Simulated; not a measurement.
Timings for C4H12GeS: PBE, CCSD(T) and more

C4H12GeS has 18 atoms, and is taken here as neutral and with spin multiplicity 1. A run at the CCSD(T)/def2-TZVPP level (382 basis functions) took 13 s, on one NVIDIA H100 GPU and 2 threads of an AMD EPYC 7R13 (Zen 3). Every run below took under a minute.

Neighbour distances include: Ge–S 2.21 Å, C–S 1.85 Å, C–C 1.52 Å, Ge–H 1.53 to 1.54 Å. Single points, run with an electronic-structure code.

Method     Basis                       Energy (hartree)  Correlation energy (hartree)  HOMO–LUMO gap (eV)  Wall time  Hardware                                            Notes
LDA        def2-TZVPP (382 functions)  −2628.87482       –                             –                   1.9 s      1 × NVIDIA H100 + 2 threads, AMD EPYC 7R13 (Zen 3)
PBE-D4     def2-TZVPP (382 functions)  −2634.22823       –                             –                   1.9 s      1 × NVIDIA H100 + 2 threads, AMD EPYC 7R13 (Zen 3)
B97M-V     def2-TZVPP (382 functions)  −2634.45860       –                             –                   4.7 s      1 × NVIDIA H100 + 2 threads, AMD EPYC 7R13 (Zen 3)
r²SCAN-D4  def2-TZVPP (382 functions)  −2634.80293       –                             –                   3.1 s      1 × NVIDIA H100 + 2 threads, AMD EPYC 7R13 (Zen 3)
HF         STO-3G (59 functions)       −2601.59171       –                             –                   0.56 s     2 threads, AMD EPYC 7R13 (Zen 3)
B3LYP-D4   def2-TZVPP (382 functions)  −2635.03567       –                             –                   3.0 s      1 × NVIDIA H100 + 2 threads, AMD EPYC 7R13 (Zen 3)
PBE0-D4    def2-TZVPP (382 functions)  −2634.34975       –                             6.92                3.3 s      1 × NVIDIA H100 + 2 threads, AMD EPYC 7R13 (Zen 3)
ωB97M-V    def2-TZVPP (382 functions)  −2634.69374       –                             –                   3.2 s      1 × NVIDIA H100 + 2 threads, AMD EPYC 7R13 (Zen 3)
B2PLYP     def2-TZVPP (382 functions)  −2634.27900       –                             –                   2.8 s      1 × NVIDIA H100 + 2 threads, AMD EPYC 7R13 (Zen 3)  18 frozen orbitals
MP2        def2-QZVPP (747 functions)  −2632.98332       −1.47978                      –                   6.0 s      1 × NVIDIA H100 + 2 threads, AMD EPYC 7R13 (Zen 3)  18 frozen orbitals
RPA@PBE    def2-TZVPP (382 functions)  −2633.29576       −1.93482                      –                   3.4 s      1 × NVIDIA H100 + 2 threads, AMD EPYC 7R13 (Zen 3)  18 frozen orbitals
CCSD(T)    def2-TZVPP (382 functions)  −2632.71606       −1.27320                      –                   13 s       1 × NVIDIA H100 + 2 threads, AMD EPYC 7R13 (Zen 3)  18 frozen orbitals

No ratio to PBE-D4/def2-TZVPP is drawn for the higher levels, because of different settings or a GPU on a shared host.

The CCSD(T)/def2-TZVPP run was launched with:
    dft run in.yaml --threads 2 --pin off --events-out ev --progress --plain --max-ram 20480MiB --backend cuda --devices 0, --max-vram 18GiB

Each time is the wall time of a single run on a shared host, where other jobs can slow it. Other jobs may have used the GPU too. The times of the program are those of a development build of December 2026. Unless noted, its times include a search for a lower state from other starts. The results hold for the settings shown, and need not be converged.
